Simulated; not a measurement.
# Timings for CHF2GaSi: HF and r²SCAN

CHF2GaSi has 6 atoms, and is taken here with a charge of +1 and with spin multiplicity 2. A run at the r²SCAN-D4/def2-SVP level (97 basis functions) finished in 1.8 s, on 2 threads of an Intel Xeon 6975P-C (Granite Rapids).

Neighbour distances: Si–F 1.58 Å, Si–C 1.82 Å, C–F 1.39 Å, Si–H 1.45 Å. No bond of normal length joins CHF2Si and Ga, which come within 2.49 Å. Single points, computed with an electronic-structure code. Settings: unrestricted. Hardware for each run: 2 threads of an Intel Xeon 6975P-C (Granite Rapids).
- r²SCAN-D4 (def2-SVP, 97 functions; no search from other starts): 1.8 s; energy −2451.73249 hartree
- HF (STO-3G, 43 functions): 4.5 s; energy −2420.33522 hartree

No cost ratio is given, since the runs differ in settings. ⟨S²⟩ of the unrestricted determinant reaches 2.13, against 0.75 for a pure spin state.

The r²SCAN-D4/def2-SVP run was launched with `dft run input.yaml --threads 2 --pin off --max-ram 4350MiB --events-out events.jsonl --progress --plain --runs-dir runs`.

Times are wall-clock times, each measured once on a host shared with other jobs, which makes it rough. The program was a development build of December 2026, and later builds may differ in speed. Unless noted, its times include a search for a lower state from other starts. The results hold for the settings shown, and need not be converged.
